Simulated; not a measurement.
# Timings for CH6F2SiSn: r²SCAN, CCSD(T) and more

CH6F2SiSn (SMILES F[SiH](F)[CH2][SnH3]) has 11 atoms, and is taken here as neutral and with spin multiplicity 1. A run at the CCSD(T)/def2-SVP level (116 basis functions) needed 24 s, on 2 threads of an Arm Neoverse V2. Every run below took under a minute.

Neighbour distances include: Sn–C 2.17 Å, Si–F 1.62 Å, Si–C 1.84 Å, Sn–H 1.71 Å. Single points, run with an electronic-structure code. Settings: core potential. Each run used 2 threads of an Arm Neoverse V2.
- PBE0 (def2-SVPD, 170 functions; also forces): 8.1 s; energy −744.67652 hartree, HOMO–LUMO gap 8.55 eV, dipole 2.46 D
- MP2 (def2-TZVPP, 269 functions; 12 frozen orbitals): 9.6 s; energy −743.90202 hartree, correlation energy −1.13290 hartree
- CCSD(T) (def2-SVP, 116 functions; 12 frozen orbitals): 24 s; energy −743.13468 hartree, correlation energy −0.79168 hartree

No ratio to PBE0/def2-SVPD is drawn for MP2/def2-TZVPP or CCSD(T)/def2-SVP, since the runs differ in settings.

Another geometry was used too. Neighbour distances include: Sn–C 2.16 Å, Si–F 1.59 to 1.60 Å, Si–C 1.88 Å, Sn–H 1.65 to 1.66 Å. Single point, run with an electronic-structure code. Settings: def2-SVP (116 functions); no search from other starts; core potential. r²SCAN-D4 took 2.8 s on 2 threads of an Arm Neoverse V2. Result: energy −744.95179 hartree, HOMO–LUMO gap 7.58 eV.

The CCSD(T)/def2-SVP run was launched with `dft run input.yaml --threads 2 --pin off --max-ram 4350MiB --events-out events.jsonl --progress --plain --runs-dir runs`.

Times are wall-clock times, each measured once on a host shared with other jobs, which makes it rough. The times of the program are those of a development build of December 2026. Unless noted, its times include a search for a lower state from other starts. The results hold for the settings shown, and need not be converged.
